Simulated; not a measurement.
# How long does r²SCAN take for Ta23GaO59?

The system is a supercell of composition Ta23GaO59 with a charge of +1 per cell. A run at the r²SCAN level (83 atoms, 1×1×1 k mesh) took 11 s, on one NVIDIA H100 GPU and 4 threads of an AMD EPYC 7R13 (Zen 3). Every run below took under a minute.

Cell: 83 atoms, edges of 13.272, 13.272 and 10.709 Å, angles of 90°, 90° and 50.9°, 17.63 Å³ per atom. Single points with forces, computed with an electronic-structure code. Settings: a 1×1×1 k mesh; spin-polarised; total moment held. Hardware for each run: one NVIDIA H100 GPU and 4 threads of an AMD EPYC 7R13 (Zen 3).
- PBEsol (plane waves to 420 eV with PAW (an earlier set); started from an earlier run): 7.3 s; gap 0.09 eV, largest force 0.036 eV/Å, net moment 1.00 μB
- r²SCAN (plane waves to 500 eV with PAW (an earlier set)): 11 s; gap 0.24 eV, largest force 0.468 eV/Å, net moment 1.00 μB

No ratio is drawn from the two times, since the runs differ in settings.

Each time is the wall time of a single run on a host shared with other jobs, which makes it rough. Other jobs may have used the GPU too. The program was a development build of December 2026, and later builds may differ in speed. With spin, its times can include a search for a lower state. Gaps lie between the cell's highest filled and lowest empty level on the k mesh. The results hold for the settings shown, and need not be converged.
